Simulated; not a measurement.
# What BLYP and CCSD(T) cost for C2H8AlClSi

C2H8AlClSi (SMILES [AlH2][CH2]C[SiH2]Cl) has 13 atoms, and is taken here as neutral and with spin multiplicity 1. A run at the CCSD(T)/def2-TZVPP level (300 basis functions) took 4.3 min, on 4 threads of an Arm Neoverse V2. Every run below took under five minutes.

Neighbour distances include: Si–Cl 2.07 Å, Si–C 1.87 Å, Al–C 1.96 Å, C–C 1.54 Å. Single points, computed with an electronic-structure code. Each run used 4 threads of an Arm Neoverse V2.

| Method | Basis | Energy (hartree) | Correlation energy (hartree) | HOMO–LUMO gap (eV) | Dipole (D) | Wall time | Notes |
| --- | --- | --- | --- | --- | --- | --- | --- |
| BLYP-D4 | def2-TZVPP (300 functions) | −1073.20357 | – | 3.97 | – | 2.9 s |  |
| revPBE-D4 | def2-TZVPP (300 functions) | −1073.04485 | – | 4.05 | – | 2.7 s |  |
| B97M-V | def2-TZVPP (300 functions) | −1073.00065 | – | 4.43 | – | 13 s |  |
| r²SCAN-D4 | def2-TZVPP (300 functions) | −1073.10703 | – | 4.56 | 1.49 | 7.0 s | also forces |
| BHLYP-D4 | def2-TZVPP (300 functions) | −1073.20749 | – | 7.81 | – | 4.8 s |  |
| HSE06-D4 | def2-TZVPP (300 functions) | −1072.73315 | – | 5.18 | – | 4.7 s |  |
| PBE0-D4 | def2-TZVPP (300 functions) | −1072.75973 | – | 5.94 | – | 4.3 s |  |
| B2PLYP | def2-TZVPP (300 functions) | −1072.79267 | – | – | – | 8.0 s | 17 frozen orbitals |
| MP2 | def2-QZVPP (564 functions) | −1071.67987 | −0.80308 | – | – | 33 s | 17 frozen orbitals |
| RPA@PBE | def2-TZVPP (300 functions) | −1072.10371 | −1.32108 | – | – | 7.5 s | 17 frozen orbitals |
| CCSD(T) | def2-TZVPP (300 functions) | −1071.69020 | −0.84625 | – | – | 4.3 min | 17 frozen orbitals |

With matching settings and hardware, B2PLYP/def2-TZVPP took about 2.8 times as long as BLYP-D4/def2-TZVPP, RPA@PBE/def2-TZVPP about 2.6 times and CCSD(T)/def2-TZVPP about 89 times. No ratio to BLYP-D4/def2-TZVPP is drawn for r²SCAN-D4/def2-TZVPP or MP2/def2-QZVPP, since the runs differ in settings.

The CCSD(T)/def2-TZVPP run was launched with `dft run in.yaml --threads 4 --pin off --events-out ev --progress --plain --max-ram 10444MiB`.

Each time is the wall time of a single run on a shared host, where other jobs can slow it. The program was a development build of December 2026, and later builds may differ in speed. Unless noted, its times include a search for a lower state from other starts. The results hold for the settings shown, and need not be converged.
